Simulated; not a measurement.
Timings for C3Si4: PBE, CCSD(T) and more

C3Si4 has 7 atoms, and is taken here as neutral and with spin multiplicity 1. A run at the CCSD(T)/def2-TZVPP level (261 basis functions) needed 9.3 min, on 4 threads of an Arm Neoverse V1, building on an earlier run. Every run below took under ten minutes.

Neighbour distances: Si–Si 2.32 to 2.45 Å, Si–C 1.78 to 2.04 Å, C–C 1.31 Å. Single points, computed with an electronic-structure code. Settings: no search from other starts; started from an earlier run. Hardware for each run: 4 threads of an Arm Neoverse V1.

Method     Basis                       Energy (hartree)  Correlation energy (hartree)  HOMO–LUMO gap (eV)  Dipole (D)  Wall time  Notes
BLYP-D4    def2-TZVP (241 functions)   −1272.20152       –                             1.38                –           4.1 s
PBE-D4     def2-TZVP (241 functions)   −1271.49670       –                             1.40                0.10        4.2 s      also forces
r²SCAN-D4  def2-TZVP (241 functions)   −1272.02161       –                             1.55                –           7.0 s
PBE0-D4    def2-TZVP (241 functions)   −1271.57381       –                             2.67                –           8.5 s
ωB97M-V    def2-TZVP (241 functions)   −1272.07292       –                             5.95                –           17 s
CCSD(T)    def2-TZVPP (261 functions)  −1270.13506       −0.98037                      –                   –           9.3 min    23 frozen orbitals

No ratio to PBE-D4/def2-TZVP is drawn for the higher levels, since the runs differ in settings.

The CCSD(T)/def2-TZVPP run was launched with:
    dft run in.yaml --threads 4 --pin off --events-out ev --progress --plain --max-ram 4787MiB

Each time is the wall time of a single run on a shared host, where other jobs can slow it. The program was a development build of December 2026, and later builds may differ in speed. The results hold for the settings shown, and need not be converged.
